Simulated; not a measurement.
# How long does CCSD(T) take for CAgGaO2?

CAgGaO2 (SMILES O=[C]1[O][Ga+][Ag-]1) has 5 atoms, and is taken here as neutral and with spin multiplicity 1. A run at the CCSD(T)/def2-SVP level (105 basis functions) finished in 28 s, on 2 threads of an Arm Neoverse V1. Every run below took under a minute.

Neighbour distances: Ag–Ga 2.69 Å, Ag–C 2.34 Å, Ga–O 2.22 Å, C–O 1.20 to 1.25 Å. Single points, computed with an electronic-structure code. Settings: core potential. Hardware for each run: 2 threads of an Arm Neoverse V1.

| Method | Basis | Energy (hartree) | Correlation energy (hartree) | HOMO–LUMO gap (eV) | Dipole (D) | Wall time | Notes |
| --- | --- | --- | --- | --- | --- | --- | --- |
| PBE0 | def2-TZVPD (211 functions) | −2260.05092 | – | 3.48 | 3.86 | 11 s | also forces |
| MP2 | def2-TZVPP (197 functions) | −2258.56095 | −1.53553 | – | – | 10 s | 12 frozen orbitals |
| CCSD(T) | def2-SVP (105 functions) | −2257.58943 | −1.07654 | – | – | 28 s | 12 frozen orbitals |

No ratio to PBE0/def2-TZVPD is drawn for MP2/def2-TZVPP or CCSD(T)/def2-SVP, since the runs differ in settings.

Another geometry was used too. Neighbour distances: Ag–Ga 2.78 Å, Ag–C 2.22 Å, Ga–O 2.07 Å, C–O 1.20 to 1.26 Å. Single point, run with an electronic-structure code. Settings: def2-SVP (105 functions); no search from other starts; core potential. r²SCAN-D4 took 2.8 s on 2 threads of an Arm Neoverse V1. Result: energy −2259.96420 hartree.

The CCSD(T)/def2-SVP run was launched with `dft run input.yaml --threads 2 --pin off --max-ram 4350MiB --events-out events.jsonl --progress --plain --runs-dir runs`.

Times are wall-clock times, each measured once on a host shared with other jobs, which makes it rough. The times of the program are those of a development build of December 2026. Unless noted, its times include a search for a lower state from other starts. Results belong to these settings; their convergence is not shown here.
